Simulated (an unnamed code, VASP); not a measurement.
How long does HSE06 take for MgCd2Bi2?

The system is a crystal of composition MgCd2Bi2. A run at the HSE06 level (5 atoms, 6×6×2 k mesh) needed 47 s in the unnamed code, on 4 threads of an Arm Neoverse V1.

Cell: 5 atoms, space group P-3m1, edges of 4.658, 4.658 and 7.616 Å, angles of 90°, 90° and 120°, 28.62 Å³ per atom. Single points with forces and stress, computed with the unnamed code. Settings: a 6×6×2 k mesh; no spin polarisation. Each run used 4 threads of an Arm Neoverse V1.

Method  Basis        Gap (eV)  Pressure (GPa)  Largest force (eV/Å)  Wall time  Notes
r²SCAN  PAW, 500 eV  none      0.0             0.062                 5.0 s      also fields on a grid
HSE06   PAW, 420 eV  none      0.0             0.123                 47 s

No cost ratio is given, since the runs differ in settings.

Starting cell: 5 atoms, space group P-3m1, edges of 4.629, 4.629 and 7.501 Å, angles of 90°, 90° and 120°, 27.84 Å³ per atom. Relaxation of cell and atoms, run with VASP 6.6.1. Settings: plane waves to 660 eV with PAW (Bi_d, Cd, Mg); a 6×6×4 k mesh; no spin polarisation; r²SCAN+rVV10. Result: relaxed volume 28.11 Å³/atom, no gap.

r²SCAN+rVV10 includes a first relaxation with PBE.

The HSE06 run was launched with:
    dft run input.yaml --threads 4 --pin off --max-ram 4608MiB --backend cpu --events-out ev --progress --plain --runs-dir out

Times are wall-clock times, each measured once on a shared host, where other jobs can slow it. The unnamed code was a development build of December 2026, and later builds may differ in speed. Results belong to these settings; their convergence is not shown here.
